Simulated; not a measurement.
C3H9OPSi2 at 2 levels of theory: results, times and hardware

C3H9OPSi2 (SMILES C#C[Si](C)(P)O[SiH3]) has 16 atoms, and is taken here as neutral and with spin multiplicity 3, which need not be its ground state. A run at the PBE0/def2-SVPD level (227 basis functions) needed 36 s, on 4 threads of an Arm Neoverse V1. Every run below took under a minute.

Neighbour distances include: Si–P 2.27 Å, Si–O 1.66 Å, Si–C 1.84 to 1.86 Å, C–C 1.22 Å. Single point, run with an electronic-structure code. Settings: def2-SVPD (227 functions); unrestricted. PBE0 took 36 s on 4 threads of an Arm Neoverse V1. Result: energy −1114.13001 hartree.

Another geometry was used too. Neighbour distances include: Si–P 2.25 Å, Si–O 1.62 to 1.63 Å, Si–C 1.86 to 1.90 Å, C–C 1.20 Å. Single point, computed with an electronic-structure code. Settings: def2-SVP (155 functions); unrestricted; no search from other starts. r²SCAN-D4 took 7.2 s on 4 threads of an Arm Neoverse V1. Result: energy −1114.52086 hartree.

The PBE0/def2-SVPD run was launched with:
    dft run input.yaml --threads 4 --pin off --max-ram 7830MiB --events-out events.jsonl --progress --plain --runs-dir runs

Times are wall-clock times, each measured once on a shared host, where other jobs can slow it. The program was a development build of December 2026, and later builds may differ in speed. Unless noted, its times include a search for a lower state from other starts. Results belong to these settings; their convergence is not shown here.
